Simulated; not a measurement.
# What PBE and r²SCAN cost for TiH2

The system is a crystal of composition TiH2. A run at the r²SCAN level (3 atoms, 18×18×18 k mesh) took 1.7 min, on 1 thread of an Arm Neoverse N1. Every run below took under five minutes.

Cell: 3 atoms, space group R-3m, edges of 3.165 Å, angles of 58.4°, 7.21 Å³ per atom. Single points with forces, stress, bands on a path, DOS, Bader charges, populations and fields on a grid, computed with an electronic-structure code. Settings: an 18×18×18 k mesh; no spin polarisation. Hardware for each run: 1 thread of an Arm Neoverse N1.
- PBE (plane waves to 420 eV with PAW): 61 s; no gap, pressure 0.0 GPa, largest force 0.000 eV/Å
- r²SCAN (plane waves to 500 eV with PAW): 1.7 min; no gap, pressure −1.8 GPa, largest force 0.011 eV/Å

No ratio is drawn from the two times, since the runs differ in settings.

The r²SCAN run was launched with `dft run input.yaml --threads 1 --pin off --max-ram 2560MiB --backend cpu --events-out ev --progress --plain --runs-dir out`.

Times are wall-clock times, each measured once on a shared host, where other jobs can slow it. The program was a development build of December 2026, and later builds may differ in speed. The results hold for the settings shown, and need not be converged.
